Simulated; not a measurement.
# The cost of calculations on Ga3H

Ga3H has 4 atoms, and is taken here as neutral and with spin multiplicity 1. A run at the CCSDT(Q)/cc-pVDZ level (86 basis functions) took 38 s, on 1 thread of an Intel Xeon Platinum 8175M (Skylake). Every run below took under five minutes.

Neighbour distances: Ga–Ga 2.56 Å. No bond of normal length joins Ga3 and H, which come within 1.92 Å. Single points, run with an electronic-structure code. Settings: cc-pVDZ (86 functions). Each run used 1 thread of an Intel Xeon Platinum 8175M (Skylake).

| Method | Energy (hartree) | Correlation energy (hartree) | Dipole (D) | Wall time | Notes |
| --- | --- | --- | --- | --- | --- |
| PBE | −5774.17745 | – | – | 29 s | unrestricted |
| r²SCAN | −5775.00086 | – | 0.60 | 1.8 min | unrestricted; also forces |
| HF | −5770.19632 | – | – | 44 s | unrestricted |
| B3LYP | −5775.19848 | – | – | 65 s | unrestricted |
| PBE0 | −5774.28471 | – | 0.73 | 59 s | unrestricted; also forces |
| B2PLYP | −5773.78719 | – | – | 53 s | 42 frozen orbitals; unrestricted |
| MRCISD+Q(8,8) | −5770.39918 | – | – | 60 s | frozen core |
| SC-NEVPT2(8,8) | −5770.35628 | – | – | 56 s | frozen core |
| CCSD(T) | −5770.39826 | −0.22491 | – | 24 s | 42 frozen orbitals; also forces |
| BCCD(T) | −5770.39839 | −0.22504 | – | 18 s | 42 frozen orbitals |
| CCSDT(Q) | −5770.40151 | −0.22816 | – | 38 s | 42 frozen orbitals |

With matching settings and hardware, BCCD(T) took about 0.29 times as long as MRCISD+Q(8,8), and CCSDT(Q) about 0.63 times. A ratio under one can come from fewer iterations or a quieter host. No ratio to MRCISD+Q(8,8) is drawn for CCSD(T), since the runs differ in settings. ⟨S²⟩ of the unrestricted determinant reaches 1.06, against 0.00 for a pure spin state. CCSDT(Q) lies 3.25 millihartree below CCSD(T).

The CCSDT(Q) run was launched with `dft run in.yaml --threads 1 --pin off --events-out ev --progress --plain --max-ram 2393MiB`.

Times are wall-clock times, each measured once on a host shared with other jobs, which makes it rough. The times of the program are those of a development build of December 2026. Unless noted, its times include a search for a lower state from other starts. The results hold for the settings shown, and need not be converged.
